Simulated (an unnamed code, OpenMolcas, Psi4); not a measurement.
# GaClF at 13 levels of theory: results, times and hardware

GaClF has 3 atoms, and is taken here as neutral and with spin multiplicity 4, which need not be its ground state. A run at the CCSDT(Q)/cc-pVDZ level (59 basis functions) finished in 2.4 min in the unnamed code, on 1 thread of an Arm Neoverse V1.

Neighbour distances: Ga–Cl 2.35 Å, Ga–F 1.88 Å. Single points, computed with the unnamed code. Settings: cc-pVDZ (59 functions); unrestricted. Each one ran with 1 thread of an Arm Neoverse V1.

| Method | Energy (hartree) | Correlation energy (hartree) | Wall time | Notes |
| --- | --- | --- | --- | --- |
| PBE | −2484.16953 | – | 13 s |  |
| r²SCAN | −2484.66202 | – | 16 s |  |
| HF | −2482.05959 | – | 8.5 s |  |
| B3LYP | −2484.79833 | – | 4.3 s |  |
| PBE0 | −2484.23995 | – | 5.5 s |  |
| ωB97M-V | −2484.58249 | – | 22 s |  |
| B2PLYP | −2484.10371 | – | 8.0 s | 20 frozen orbitals |
| MP2 | −2482.40083 | −0.34146 | 13 s | 20 frozen orbitals; density fitting; also forces |
| RPA@PBE | −2482.58503 | −0.58380 | 18 s | 20 frozen orbitals |
| CCSD(T) | −2482.43118 | −0.37158 | 48 s | 20 frozen orbitals |
| CCSDT(Q) | −2482.43365 | −0.37404 | 2.4 min | 20 frozen orbitals |

No ratio to PBE is drawn for the higher levels, because of different settings or searches for a lower state. CCSDT(Q) lies 2.47 millihartree below CCSD(T).

Another geometry was used too. Neighbour distances: Ga–Cl 2.16 Å, Ga–F 1.76 Å. Single points, computed with OpenMolcas 26.06. Settings: cc-pVTZ (107 functions); unrestricted. Hardware for each run: 1 thread of an AMD EPYC 7R43 (Zen 3).

| Method | Energy (hartree) | Dipole (D) |
| --- | --- | --- |
| PBE | −2484.26102 | 2.49 |
| r²SCAN | −2484.75362 | 2.93 |
| HF | −2482.16584 | 5.23 |
| PBE0 | −2484.32779 | 4.20 |

The geometry is the same as just above. Single points, run with Psi4 1.11. Settings: cc-pVTZ (107 functions); unrestricted.

| Method | Energy (hartree) | Correlation energy (hartree) | Dipole (D) | Hardware | Notes |
| --- | --- | --- | --- | --- | --- |
| M06-L | −2484.73818 | – | 2.65 | 1 thread, Intel Xeon 6975P-C (Granite Rapids) | also forces |
| HF | −2482.16164 | – | 5.30 | 1 thread, Intel Xeon Platinum 8259CL (Cascade Lake) |  |
| ωB97X-V | −2484.52988 | – | 4.73 | 1 thread, Intel Xeon Platinum 8259CL (Cascade Lake) |  |
| MP2 | −2482.69264 | −0.53101 | – | 1 thread, Intel Xeon Platinum 8259CL (Cascade Lake) | 15 frozen orbitals |

No ratio to M06-L is drawn for ωB97X-V or MP2, since the runs differ in hardware and settings.

The CCSDT(Q)/cc-pVDZ run was launched with `dft run in.yaml --threads 1 --pin off --events-out ev --progress --plain --max-ram 2393MiB`.

Times are wall-clock times, each measured once on a host shared with other jobs, which makes it rough. The times of the unnamed code are those of a development build of December 2026. Unless noted, its times include a search for a lower state from other starts. The results hold for the settings shown, and need not be converged.
